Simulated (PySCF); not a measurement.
# C6H9O2 at 2 levels of theory: results, times and hardware

C6H9O2 (SMILES CC#CC(C)([O-])OC) has 17 atoms, and is taken here with a charge of −1 and with spin multiplicity 1. An NMR calculation at the PBE0/pcSseg-1 level (181 basis functions) finished in 21 s in PySCF, on 1 thread of an Arm Neoverse V1.

Neighbour distances: C–O 1.29 to 1.52 Å, C–C 1.22 to 1.54 Å, C–H 1.10 to 1.11 Å. NMR calculation, computed with PySCF 2.14.0 (with in-house routines). Settings: pcSseg-1 (181 functions); density fitting. PBE0 took 21 s on 1 thread of an Arm Neoverse V1. Result: mean C shielding 125.0 ppm, mean H shielding 29.39 ppm, HOMO–LUMO gap 5.34 eV.

The geometry is the same as above. Single point, computed with PySCF 2.14.0 (with in-house routines). Settings: ma-def2-TZVP (334 functions); density fitting. ωB97X-D3(BJ) took 33 s on 1 thread of an Arm Neoverse V1. Result: energy −384.74121 hartree, HOMO–LUMO gap 6.72 eV.

Times are wall-clock times, each measured once on a host shared with other jobs, which makes it rough. Results belong to these settings; their convergence is not shown here.
